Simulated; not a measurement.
# What PBE and r²SCAN cost for Li2VGa3O8

The system is a periodic cell of composition Li2VGa3O8. A run at the r²SCAN level (14 atoms, 4×4×3 k mesh) took 1.8 min, on 1 thread of an Arm Neoverse V2.

Cell: 14 atoms, space group P1, edges of 5.190, 5.448 and 6.708 Å, angles of 89.9°, 89.6° and 90°, 13.55 Å³ per atom. Single points with forces, stress, populations and field gradients, run with an electronic-structure code. Settings: a 4×4×3 k mesh; no spin polarisation. Each run used 1 thread of an Arm Neoverse V2.

| Method | Basis | Gap (eV) | Pressure (GPa) | Largest force (eV/Å) | Wall time | Notes |
| --- | --- | --- | --- | --- | --- | --- |
| PBE | PAW, 420 eV | 2.00 | −1.1 | 0.736 | 48 s |  |
| r²SCAN | PAW, 500 eV | 2.30 | −5.8 | 1.002 | 1.8 min | also fields on a grid |

No cost ratio is given, since the runs differ in settings. The forces show that the atoms are well away from equilibrium.

The r²SCAN run was launched with `dft run input.yaml --threads 1 --pin off --max-ram 2560MiB --backend cpu --events-out ev --progress --plain --runs-dir out`.

Each time is the wall time of a single run on a shared host, where other jobs can slow it. The times of the program are those of a development build of December 2026. Gaps are read on the k mesh, which can miss the band edges. Results belong to these settings; their convergence is not shown here.
